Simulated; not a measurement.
Timings for C4H4F2: HF and B3LYP

C4H4F2 has 10 atoms, and is taken here with a charge of +1 and with spin multiplicity 2. A run at the B3LYP/6-31G* level (98 basis functions) needed 14 s, on 1 thread of an Arm Neoverse V2. Every run below took under a minute.

Neighbour distances: C–F 1.34 Å, C–C 1.33 to 1.44 Å, C–H 1.08 Å. Single points, run with an electronic-structure code. Settings: unrestricted. Each run used 1 thread of an Arm Neoverse V2.

Method  Basis                  Energy (hartree)  Wall time
HF      3-21G (62 functions)   −350.40489        1.6 s
B3LYP   6-31G* (98 functions)  −354.14320        14 s

No ratio is drawn from the two times, since the runs differ in settings.

The B3LYP/6-31G* run was launched with:
    dft run run.yaml --threads 1 --pin off --max-ram 2610MiB --events-out events.jsonl --progress --plain --runs-dir runs

Times are wall-clock times, each measured once on a host shared with other jobs, which makes it rough. The times of the program are those of a development build of December 2026. Unless noted, its times include a search for a lower state from other starts. Results belong to these settings; their convergence is not shown here.
